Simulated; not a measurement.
# Timings for MgAlH3Se: PBE, CCSD(T) and more

MgAlH3Se (SMILES [AlH2][Mg][SeH]) has 6 atoms, and is taken here as neutral and with spin multiplicity 1. A run at the CCSD(T)/def2-TZVPP level (164 basis functions) finished in 52 s, on 2 threads of an Arm Neoverse V2. Every run below took under a minute.

Neighbour distances: Mg–Se 2.44 Å, Mg–Al 2.73 Å, Se–H 1.47 Å, Al–H 1.60 Å. Single points, run with an electronic-structure code. Settings: def2-TZVPP (164 functions). Hardware for each run: 2 threads of an Arm Neoverse V2.

| Method | Energy (hartree) | Correlation energy (hartree) | HOMO–LUMO gap (eV) | Wall time | Notes |
| --- | --- | --- | --- | --- | --- |
| PBE-D4 | −2845.26453 | – | – | 1.9 s |  |
| r²SCAN-D4 | −2845.82198 | – | – | 4.3 s |  |
| B3LYP-D4 | −2845.98197 | – | – | 2.5 s |  |
| PBE0-D4 | −2845.38719 | – | 4.07 | 2.8 s |  |
| ωB97M-V | −2845.71442 | – | – | 11 s |  |
| CCSD(T) | −2843.75663 | −0.60059 | – | 52 s | 15 frozen orbitals |

At the same numerical settings on the same kind of machine, r²SCAN-D4 took about 2.2 times as long as PBE-D4, ωB97M-V about 5.5 times and CCSD(T) about 27 times.

The CCSD(T) run was launched with `dft run in.yaml --threads 2 --pin off --events-out ev --progress --plain --max-ram 4352MiB`.

Times are wall-clock times, each measured once on a host shared with other jobs, which makes it rough. The times of the program are those of a development build of December 2026. Unless noted, its times include a search for a lower state from other starts. The results hold for the settings shown, and need not be converged.
